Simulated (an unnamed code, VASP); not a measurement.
Timings for C63: HSE06 and more

The system is a supercell of composition C63 with a charge of −1 per cell. A run at the HSE06 level (63 atoms, 1×1×1 shifted k mesh) took 24 s in the unnamed code, on one NVIDIA H100 GPU and 4 threads of an AMD EPYC 7R13 (Zen 3).

Starting cell: 63 atoms, edges of 7.121 Å, angles of 90°, 5.73 Å³ per atom. Relaxation of the atoms, computed with the unnamed code. Settings: plane waves to 500 eV with PAW; a 2×2×2 shifted k mesh; no spin polarisation. r²SCAN took 33 s on 4 threads of an Intel Xeon 6975P-C (Granite Rapids). Result: no gap.

Another structure of this composition: 63 atoms, edges of 7.108 Å, angles of 90°, 5.70 Å³ per atom. Single point with forces, populations, fields on a grid and analysis of states, run with the unnamed code. Settings: plane waves to 420 eV with PAW; a 1×1×1 shifted k mesh; spin-polarised; symmetry off. HSE06 took 24 s on one NVIDIA H100 GPU and 4 threads of an AMD EPYC 7R13 (Zen 3). Result: largest force 0.121 eV/Å.

At one k point in this cell, the results of HSE06 may be off.

Cell: 63 atoms, edges of 7.108 Å, angles of 90°, 5.70 Å³ per atom. Its atoms' positions may differ from those above. Single point with forces, stress and populations, computed with VASP 6.6.1. Settings: plane waves to 520 eV with PAW (C); a 1×1×1 shifted k mesh; spin-polarised; symmetry off; total moment held; PBEsol. Result: largest force 0.486 eV/Å, net moment 1.00 μB.

The HSE06 run was launched with:
    dft run in.yaml --threads 4 --pin off --max-ram 61750MiB --runs-dir r --events-out ev --progress --plain --backend cuda --devices 0, --max-vram 37GiB

Each time is the wall time of a single run on a host shared with other jobs, which makes it rough. Other jobs may have used the GPU too. The unnamed code was a development build of December 2026, and later builds may differ in speed. With spin, its times can include a search for a lower state. The 1×1×1 mesh is coarse, and a denser one would cost more. Some runs may not have reached the lowest state. The results hold for the settings shown, and need not be converged.
